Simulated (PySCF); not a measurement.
# What BP86 and HSE06 cost for C2H2AgO

C2H2AgO has 6 atoms, and is taken here with a charge of +1 and with spin multiplicity 1. A run at the HSE06/def2-TZVP level (145 basis functions) needed 8.8 s in PySCF, on 1 thread of an Arm Neoverse V2. Every run below took under a minute.

Neighbour distances include: Ag–C 2.16 Å, C–O 1.25 Å, C–C 1.25 Å, O–H 0.98 Å. Single points, run with PySCF 2.14.0 (with in-house routines). Settings: def2-TZVP (145 functions); density fitting; core potential. Hardware for each run: 1 thread of an Arm Neoverse V2.
- BP86-D3(BJ): 8.3 s; energy −299.47714 hartree, HOMO–LUMO gap 3.39 eV
- OPBE: 7.7 s; energy −299.59064 hartree, HOMO–LUMO gap 3.60 eV
- r²SCAN-D3(BJ): 11 s; energy −299.32616 hartree, HOMO–LUMO gap 3.83 eV
- HSE06: 8.8 s; energy −299.19233 hartree, HOMO–LUMO gap 4.81 eV
- PBE0-D3(BJ): 3.3 s; energy −299.18477 hartree, HOMO–LUMO gap 5.60 eV

With matching settings and hardware, PBE0-D3(BJ) took about 0.40 times as long as BP86-D3(BJ). A ratio under one can come from fewer iterations or a quieter host. No ratio to BP86-D3(BJ) is drawn for r²SCAN-D3(BJ), since the runs differ in settings.

Each time is the wall time of a single run on a host shared with other jobs, which makes it rough. The results hold for the settings shown, and need not be converged.
